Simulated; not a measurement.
# GaSi2HClF at 2 levels of theory: results, times and hardware

GaSi2HClF (SMILES [F][Ga+][Si-](#[SiH])Cl) has 6 atoms, and is taken here as neutral and with spin multiplicity 1. A run at the r²SCAN-D4/def2-SVP level (105 basis functions) needed 1.5 s, on 2 threads of an Intel Xeon 6975P-C (Granite Rapids). Every run below took under ten seconds.

Neighbour distances include: Ga–Si 2.80 Å, Ga–F 1.84 Å, Si–Cl 2.32 Å, Si–Si 2.20 Å. Single points, computed with an electronic-structure code. Each run used 2 threads of an Intel Xeon 6975P-C (Granite Rapids).

| Method | Basis | Energy (hartree) | HOMO–LUMO gap (eV) | Wall time | Notes |
| --- | --- | --- | --- | --- | --- |
| r²SCAN-D4 | def2-SVP (105 functions) | −3063.66292 | 0.99 | 1.5 s | no search from other starts |
| HF | STO-3G (51 functions) | −3025.08853 | – | 1.2 s |  |

No cost ratio is given, since the runs differ in settings.

The r²SCAN-D4/def2-SVP run was launched with `dft run input.yaml --threads 2 --pin off --max-ram 4350MiB --events-out events.jsonl --progress --plain --runs-dir runs`.

Each time is the wall time of a single run on a host shared with other jobs, which makes it rough. The times of the program are those of a development build of December 2026. Unless noted, its times include a search for a lower state from other starts. The results hold for the settings shown, and need not be converged.
